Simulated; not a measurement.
# C2H9BSSi at 8 levels of theory: results, times and hardware

C2H9BSSi has 14 atoms, and is taken here as neutral and with spin multiplicity 1. A run at the CCSD(T)/def2-TZVPP level (303 basis functions) took 17 min, on 4 threads of an Arm Neoverse V1.

Neighbour distances include: Si–S 2.67 Å, C–S 1.81 Å, B–S 2.00 Å, Si–C 1.88 to 1.94 Å. Single points, computed with an electronic-structure code. Each run used 4 threads of an Arm Neoverse V1.

| Method | Basis | Energy (hartree) | Correlation energy (hartree) | HOMO–LUMO gap (eV) | Dipole (D) | Wall time | Notes |
| --- | --- | --- | --- | --- | --- | --- | --- |
| PBE-D4 | def2-TZVPP (303 functions) | −793.73760 | – | 4.39 | 2.94 | 3.9 s | also forces |
| r²SCAN-D4 | def2-TZVPP (303 functions) | −794.08957 | – | 4.91 | 2.97 | 7.5 s | also forces |
| PBE0-D4 | def2-TZVPP (303 functions) | −793.82344 | – | 6.43 | – | 6.0 s |  |
| ωB97M-V | def2-TZVPP (303 functions) | −794.09273 | – | 10.34 | 2.98 | 19 s | also forces |
| ωB97X-V | def2-TZVPP (303 functions) | −794.07699 | – | 10.78 | – | 13 s |  |
| B2PLYP | def2-TZVPP (303 functions) | −793.84693 | – | – | – | 11 s | 13 frozen orbitals |
| MP2 | def2-QZVPP (581 functions) | −793.01340 | −0.83440 | – | – | 58 s | 13 frozen orbitals |
| CCSD(T) | def2-TZVPP (303 functions) | −793.03725 | −0.88330 | – | – | 17 min | 13 frozen orbitals |

With matching settings and hardware, r²SCAN-D4/def2-TZVPP took about 1.9 times as long as PBE-D4/def2-TZVPP, and ωB97M-V/def2-TZVPP about 4.7 times. No ratio to PBE-D4/def2-TZVPP is drawn for the other higher levels, since the runs differ in settings.

The CCSD(T)/def2-TZVPP run was launched with `dft run in.yaml --threads 4 --pin off --events-out ev --progress --plain --max-ram 10444MiB`.

Each time is the wall time of a single run on a host shared with other jobs, which makes it rough. The times of the program are those of a development build of December 2026. Unless noted, its times include a search for a lower state from other starts. Results belong to these settings; their convergence is not shown here.
